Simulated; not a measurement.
# C4H3N3O2: results and run times by method

C4H3N3O2 (SMILES COc1nc(C#N)no1) has 12 atoms, and is taken here as neutral and with spin multiplicity 1. A run at the CCSD(T)/def2-SVP level (141 basis functions) finished in 40 s, on 4 threads of an Arm Neoverse V1. Every run below took under a minute.

Neighbour distances include: N–O 1.37 Å, C–O 1.30 to 1.43 Å, C–N 1.16 to 1.37 Å, C–C 1.43 Å. Single points, run with an electronic-structure code. Each run used 4 threads of an Arm Neoverse V1.
- MP2 (def2-TZVPP, 321 functions; 9 frozen orbitals): 10 s; energy −468.05474 hartree, correlation energy −1.65620 hartree
- CCSD(T) (def2-SVP, 141 functions; 9 frozen orbitals): 40 s; energy −467.27229 hartree, correlation energy −1.42548 hartree

No ratio is drawn from the two times, since the runs differ in settings.

Another geometry was used too. Neighbour distances include: N–O 1.36 Å, C–O 1.30 to 1.43 Å, C–N 1.14 to 1.37 Å, C–C 1.41 Å. Single point, run with an electronic-structure code. Settings: def2-SVP (141 functions); no search from other starts. r²SCAN-D4 took 1.9 s on 4 threads of an Arm Neoverse V1. Result: energy −468.25291 hartree.

The CCSD(T)/def2-SVP run was launched with `dft run input.yaml --threads 4 --pin off --max-ram 7830MiB --events-out events.jsonl --progress --plain --runs-dir runs`.

Times are wall-clock times, each measured once on a shared host, where other jobs can slow it. The program was a development build of December 2026, and later builds may differ in speed. Unless noted, its times include a search for a lower state from other starts. Results belong to these settings; their convergence is not shown here.
